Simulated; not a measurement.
# C4HClN2S: results and run times by method

C4HClN2S (SMILES C#Cc1nc(Cl)ns1) has 9 atoms, and is taken here as neutral and with spin multiplicity 1. A run at the r²SCAN-D4/def2-SVP level (125 basis functions) took 2.5 s, on 2 threads of an Intel Xeon. Every run below took under ten seconds.

Neighbour distances include: C–Cl 1.69 Å, N–S 1.62 Å, C–S 1.76 Å, C–N 1.30 to 1.34 Å. Single points, run with an electronic-structure code. Hardware for each run: 2 threads of an Intel Xeon.

| Method | Basis | Energy (hartree) | Wall time | Notes |
| --- | --- | --- | --- | --- |
| r²SCAN-D4 | def2-SVP (125 functions) | −1120.16971 | 2.5 s | no search from other starts |
| HF | STO-3G (49 functions) | −1105.31126 | 0.45 s |  |

No ratio is drawn from the two times, since the runs differ in settings.

The r²SCAN-D4/def2-SVP run was launched with `dft run input.yaml --threads 2 --pin off --max-ram 4350MiB --events-out events.jsonl --progress --plain --runs-dir runs`.

Each time is the wall time of a single run on a host shared with other jobs, which makes it rough. The times of the program are those of a development build of December 2026. Unless noted, its times include a search for a lower state from other starts. The results hold for the settings shown, and need not be converged.
